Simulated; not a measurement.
CH6GeISi: results and run times by method

CH6GeISi (SMILES [CH3][GeH]([SiH2+])[I]) has 10 atoms, and is taken here with a charge of +1 and with spin multiplicity 1. A run at the r²SCAN-D4/def2-SVP level (120 basis functions) took 2.3 s, on 2 threads of an Intel Xeon at 2.7 GHz. Every run below took under ten seconds.

Neighbour distances include: Ge–I 2.50 Å, Ge–Si 2.47 Å, Ge–C 1.98 Å, Ge–H 1.52 Å. Single points, run with an electronic-structure code. Each run used 2 threads of an Intel Xeon at 2.7 GHz.

Method     Basis                     Energy (hartree)  Wall time  Notes
r²SCAN-D4  def2-SVP (120 functions)  −2705.31171       2.3 s      no search from other starts; core potential
HF         STO-3G (65 functions)     −9228.82163       1.1 s

No ratio is drawn from the two times, since the runs differ in settings.

The r²SCAN-D4/def2-SVP run was launched with:
    dft run input.yaml --threads 2 --pin off --max-ram 4350MiB --events-out events.jsonl --progress --plain --runs-dir runs

Each time is the wall time of a single run on a host shared with other jobs, which makes it rough. The times of the program are those of a development build of December 2026. Unless noted, its times include a search for a lower state from other starts. Results belong to these settings; their convergence is not shown here.
